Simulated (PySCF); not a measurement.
C5H8OPSi at 3 levels of theory: results, times and hardware

C5H8OPSi (SMILES COc1ccc([SiH3])[p-]1) has 16 atoms, and is taken here with a charge of −1 and with spin multiplicity 1. An NMR calculation at the PBE0/pcSseg-1 level (190 basis functions) needed 31 s in PySCF, on 1 thread of an Arm Neoverse V2.

Neighbour distances include: C–P 1.75 to 1.77 Å, Si–C 1.85 Å, C–O 1.39 Å, C–C 1.39 Å. NMR calculations with field gradients, computed with PySCF 2.14.0 (with in-house routines). Settings: density fitting. Each one ran with 1 thread of an Arm Neoverse V2.

Method     Basis                     Mean C shielding (ppm)  Mean H shielding (ppm)  HOMO–LUMO gap (eV)  Wall time  Notes
OPBE       IGLO-II (250 functions)   79.0                    27.09                   3.94                46 s
BHandHLYP  IGLO-II (250 functions)   68.0                    27.56                   7.25                32 s
PBE0       pcSseg-1 (190 functions)  67.5                    26.94                   5.60                31 s       also fields on a grid

No ratio to OPBE/IGLO-II is drawn for BHandHLYP/IGLO-II or PBE0/pcSseg-1, because of different settings or possibly different loads on the hosts.

Each time is the wall time of a single run on a host shared with other jobs, which makes it rough. Results belong to these settings; their convergence is not shown here.
